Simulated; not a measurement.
# Zr2S at 2 levels of theory: results, times and hardware

The system is a periodic cell of composition Zr2S. A relaxation of cell and atoms at the r²SCAN level (36 atoms, 4×4×10 k mesh) needed 16 min, on 4 threads of an Intel Xeon 6975P-C (Granite Rapids).

Starting cell: 36 atoms, space group Pnnm, edges of 12.375, 15.364 and 3.536 Å, angles of 90°, 18.68 Å³ per atom. Relaxations of cell and atoms, run with an electronic-structure code. Settings: a 4×4×10 k mesh; no spin polarisation.

| Method | Basis | Relaxed volume (Å³/atom) | Gap (eV) | Wall time | Hardware |
| --- | --- | --- | --- | --- | --- |
| PBE | PAW, 420 eV | 18.68 | none | 26 min | 4 threads, Arm Neoverse V2 |
| r²SCAN | PAW, 500 eV | 18.68 | none | 16 min | 4 threads, Intel Xeon 6975P-C (Granite Rapids) |

No ratio is drawn from the two times, since the runs differ in hardware and settings.

The r²SCAN run was launched with `dft run input.yaml --threads 4 --pin off --max-ram 10240MiB --backend cpu --events-out ev --progress --plain --runs-dir out`.

Each time is the wall time of a single run on a host shared with other jobs, which makes it rough. The program was a development build of December 2026, and later builds may differ in speed. Results belong to these settings; their convergence is not shown here.
